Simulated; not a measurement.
# How long does r²SCAN take for YbB6?

The system is a periodic cell of composition YbB6. A run at the r²SCAN level (28 atoms, 4×4×4 shifted k mesh) needed 1.9 s, on 8 threads of an AMD EPYC 9R45 (Zen 5). Every run below took under ten seconds.

Cell: 28 atoms, space group Pm-3m, edges of 7.142 Å, angles of 109.5°, 10.01 Å³ per atom. Single point with forces and stress, computed with an electronic-structure code. Settings: plane waves to 420 eV with PAW; a 4×4×4 shifted k mesh; no spin polarisation. PBE took 2.8 s on 8 threads of an Arm Neoverse V2. Result: gap 0.05 eV, pressure 0.0 GPa, largest force 0.012 eV/Å.

Another cell: 28 atoms, space group Pm-3m, edges of 7.119 Å, angles of 109.5°, 9.92 Å³ per atom. Single point with forces and stress, computed with an electronic-structure code. Settings: plane waves to 500 eV with PAW; a 4×4×4 shifted k mesh; no spin polarisation. r²SCAN took 1.9 s on 8 threads of an AMD EPYC 9R45 (Zen 5). Result: gap 0.06 eV, pressure 0.0 GPa, largest force 0.012 eV/Å.

The r²SCAN run was launched with `dft run input.yaml --threads 8 --pin off --max-ram 14336MiB --backend cpu --events-out ev --progress --plain --runs-dir out`.

Each time is the wall time of a single run on a host shared with other jobs, which makes it rough. The times of the program are those of a development build of December 2026. Gaps are read on the k mesh, which can miss the band edges. Results belong to these settings; their convergence is not shown here.
